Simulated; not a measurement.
# How long does r²SCAN take for AlB2NH3?

AlB2NH3 (SMILES [AlH][N]1BB1) has 7 atoms, and is taken here as neutral and with spin multiplicity 2. A run at the r²SCAN-D4/def2-SVP level (75 basis functions) finished in 3.9 s, on 1 thread of an Arm Neoverse V1.

Neighbour distances include: Al–N 1.83 Å, B–N 1.43 Å, B–B 1.55 Å, Al–H 1.60 Å. Single points, run with an electronic-structure code. Settings: unrestricted. Each run used 1 thread of an Arm Neoverse V1.
- r²SCAN-D4 (def2-SVP, 75 functions; no search from other starts): 3.9 s; energy −348.40127 hartree
- HF (STO-3G, 27 functions): 0.18 s; energy −343.22819 hartree

No ratio is drawn from the two times, since the runs differ in settings.

The r²SCAN-D4/def2-SVP run was launched with `dft run input.yaml --threads 1 --pin off --max-ram 2610MiB --events-out events.jsonl --progress --plain --runs-dir runs`.

Times are wall-clock times, each measured once on a host shared with other jobs, which makes it rough. The times of the program are those of a development build of December 2026. Unless noted, its times include a search for a lower state from other starts. The results hold for the settings shown, and need not be converged.
